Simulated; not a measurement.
# The cost of calculations on C4H9O2

C4H9O2 (SMILES CC(C)[OH+]C=O) has 15 atoms, and is taken here with a charge of +1 and with spin multiplicity 1. A run at the B2PLYP/def2-TZVPP level took 15 s, on 4 threads of an Arm Neoverse N1.

Neighbour distances: C–O 1.16 to 1.57 Å, C–C 1.50 Å, O–H 0.98 Å, C–H 1.09 Å. Single points, computed with an electronic-structure code. Settings: def2-TZVPP. Each run used 4 threads of an Arm Neoverse N1.

| Method | Energy (hartree) | Wall time | Notes |
| --- | --- | --- | --- |
| LDA | −305.55553 | 2.9 s |  |
| PBE-D4 | −307.75083 | 4.9 s |  |
| r²SCAN-D4 | −307.94800 | 9.2 s |  |
| B3LYP-D4 | −308.13718 | 6.1 s |  |
| PBE0-D4 | −307.76803 | 6.0 s |  |
| ωB97M-V | −307.98583 | 18 s |  |
| B2PLYP | −307.87109 | 15 s | 6 frozen orbitals |

With matching settings and hardware, r²SCAN-D4 took about 1.9 times as long as PBE-D4, ωB97M-V about 3.7 times and B2PLYP about 3.0 times.

The B2PLYP run was launched with `dft run input.yaml --threads 4 --pin off --max-ram 10240MiB --backend cpu --events-out ev --progress --plain --runs-dir out`.

Each time is the wall time of a single run on a host shared with other jobs, which makes it rough. The times of the program are those of a development build of December 2026. Unless noted, its times include a search for a lower state from other starts. Results belong to these settings; their convergence is not shown here.
